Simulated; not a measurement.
How long does CCSD(T) take for C6H6O2?

C6H6O2 (SMILES C=C1CC(O)=CC1=O) has 14 atoms, and is taken here as neutral and with spin multiplicity 1. A run at the CCSD(T)/def2-SVP level (142 basis functions) finished in 94 s, on 2 threads of an Intel Xeon at 2.5 GHz (Skylake/Cascade Lake). Every run below took under five minutes.

Neighbour distances: C–O 1.22 to 1.34 Å, C–C 1.33 to 1.52 Å, O–H 0.97 Å, C–H 1.09 to 1.11 Å. Single points, run with an electronic-structure code. Each run used 2 threads of an Intel Xeon at 2.5 GHz (Skylake/Cascade Lake).

Method   Basis                       Energy (hartree)  Correlation energy (hartree)  Wall time  Notes
MP2      def2-TZVPP (332 functions)  −381.95101        −1.40452                      44 s       8 frozen orbitals
CCSD(T)  def2-SVP (142 functions)    −381.33825        −1.23138                      94 s       8 frozen orbitals

No ratio is drawn from the two times, since the runs differ in settings.

Another geometry was used too. Neighbour distances: C–O 1.21 to 1.34 Å, C–C 1.32 to 1.50 Å, O–H 0.97 Å, C–H 1.07 to 1.09 Å. Single point, run with an electronic-structure code. Settings: def2-SVP (142 functions); no search from other starts. r²SCAN-D4 took 6.3 s on 2 threads of an Intel Xeon at 2.5 GHz (Skylake/Cascade Lake). Result: energy −382.17348 hartree, HOMO–LUMO gap 3.41 eV.

The CCSD(T)/def2-SVP run was launched with:
    dft run input.yaml --threads 2 --pin off --max-ram 5220MiB --events-out events.jsonl --progress --plain --runs-dir runs

Times are wall-clock times, each measured once on a shared host, where other jobs can slow it. The times of the program are those of a development build of December 2026. Unless noted, its times include a search for a lower state from other starts. Results belong to these settings; their convergence is not shown here.
